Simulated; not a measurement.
# What PBEsol and HSE06 cost for FeZn31Se32

The system is a supercell of composition FeZn31Se32 with a charge of −1 per cell. A run at the HSE06 level (64 atoms, 1×1×1 shifted k mesh) took 90 s, on one NVIDIA GB200 GPU and 8 threads of an Arm Neoverse V2. Every run below took under five minutes.

Cell: 64 atoms, edges of 11.267 Å, angles of 90°, 22.35 Å³ per atom. Single point with forces, populations and analysis of states, run with an electronic-structure code. Settings: plane waves to 420 eV with PAW; a 1×1×1 shifted k mesh; spin-polarised; symmetry off. HSE06 took 90 s on one NVIDIA GB200 GPU and 8 threads of an Arm Neoverse V2. Result: largest force 0.543 eV/Å.

At one k point in this cell, the results of HSE06 may be off. The forces show that the atoms are well away from equilibrium.

Starting cell: 64 atoms, edges of 11.267 Å, angles of 90°, 22.35 Å³ per atom. Its atoms' positions may differ from those above. Relaxation of the atoms, computed with an electronic-structure code. Further output: populations. Settings: plane waves to 420 eV with PAW; a 1×1×1 shifted k mesh; spin-polarised; symmetry off. PBEsol took 10 s on one NVIDIA GB200 GPU and 8 threads of an Arm Neoverse V2. Result: gap 0.36 eV, net moment 3.00 μB.

The HSE06 run was launched with `dft run in.yaml --threads 8 --pin off --max-ram 118750MiB --runs-dir r --events-out ev --progress --plain --backend cuda --devices 0, --max-vram 170GiB`.

Each time is the wall time of a single run on a shared host, where other jobs can slow it. Other jobs may have used the GPU too. The times of the program are those of a development build of December 2026. With spin, its times can include a search for a lower state. Gaps lie between the cell's highest filled and lowest empty level on the k mesh. Results belong to these settings; their convergence is not shown here.
